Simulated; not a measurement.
What PBE and PBE0 cost for MgHTeBr

MgHTeBr has 4 atoms, and is taken here as neutral and with spin multiplicity 1. A geometry optimisation at the PBE0-D4/def2-TZVP level (136 basis functions) finished in 2.0 min, on 2 threads of an Arm Neoverse V2. Every run below took under five minutes.

Neighbour distances at the start: Mg–Te 2.48 Å, Mg–Br 2.86 Å, Br–H 1.44 Å. Geometry optimisation, run with an electronic-structure code. Settings: def2-TZVP (136 functions); core potential. PBE0-D4 took 2.0 min on 2 threads of an Arm Neoverse V2. Result: energy −3042.58851 hartree, dipole 1.10 D.

Neighbour distances at the start: Mg–Te 2.61 Å, Mg–Br 2.33 Å, Br–H 1.51 Å. Geometry optimisation, run with an electronic-structure code. Settings: def2-SVP (81 functions); core potential. PBE-D4 took 22 s on 2 threads of an Arm Neoverse V2. Result: energy −3041.96925 hartree, dipole 9.52 D.

The PBE0-D4/def2-TZVP run was launched with:
    dft run in.yaml --threads 2 --pin off --events-out ev --progress --plain --max-ram 4352MiB

Each time is the wall time of a single run on a host shared with other jobs, which makes it rough. The times of the program are those of a development build of December 2026. Unless noted, its times include a search for a lower state from other starts. The results hold for the settings shown, and need not be converged.
